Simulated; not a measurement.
# What PBE and r²SCAN cost for Hg2O

The system is a crystal of composition Hg2O. A run at the r²SCAN level (6 atoms, 6×6×4 k mesh) needed 40 s, on 1 thread of an Arm Neoverse V1.

Cell: 6 atoms, space group Cmcm, edges of 5.021, 5.021 and 6.724 Å, angles of 90°, 90° and 88.5°, 28.24 Å³ per atom. Single points with forces and stress, run with an electronic-structure code. Settings: a 6×6×4 k mesh; no spin polarisation. Each one ran with 1 thread of an Arm Neoverse V1.
- PBE (plane waves to 420 eV with PAW; also bands on a path, DOS, Bader charges, populations and fields on a grid): 2.5 min; gap 0.89 eV, pressure 0.0 GPa, largest force 0.001 eV/Å
- r²SCAN (plane waves to 500 eV with PAW): 40 s; gap 1.09 eV, pressure −2.0 GPa, largest force 0.235 eV/Å

No ratio is drawn from the two times, since the runs differ in settings.

The r²SCAN run was launched with `dft run input.yaml --threads 1 --pin off --max-ram 2560MiB --backend cpu --events-out ev --progress --plain --runs-dir out`.

Each time is the wall time of a single run on a shared host, where other jobs can slow it. The program was a development build of December 2026, and later builds may differ in speed. Gaps are read on the k mesh, which can miss the band edges. Results belong to these settings; their convergence is not shown here.
